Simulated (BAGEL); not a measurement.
# SiNH2ClF: results and run times by method

SiNH2ClF has 6 atoms, and is taken here with a charge of +1 and with spin multiplicity 1. A run at the B3LYP/6-311+G** level (116 basis functions) needed 9.0 s in BAGEL, on 1 thread of an Arm Neoverse V1. Every run below took under ten seconds.

Neighbour distances: Si–Cl 2.06 Å, Si–F 1.60 Å, Si–N 1.70 Å, N–H 1.01 Å. Single points, computed with BAGEL 1.2.2. Settings: 6-311+G** (116 functions); density fitting with qzvpp-jkfit. Hardware for each run: 1 thread of an Arm Neoverse V1.

| Method | Energy (hartree) | HOMO–LUMO gap (eV) | Wall time |
| --- | --- | --- | --- |
| HF | −903.33242 | 10.71 | 2.0 s |
| B3LYP | −905.36974 | 3.89 | 9.0 s |
| PBE0 | −904.89998 | 4.37 | 8.4 s |

No ratio to HF is drawn for B3LYP or PBE0, because of a very short run.

The B3LYP run was launched with `BAGEL_NUM_THREADS=1 BAGEL input.json > input.out`.

Times are wall-clock times, each measured once on a host shared with other jobs, which makes it rough. Results belong to these settings; their convergence is not shown here.
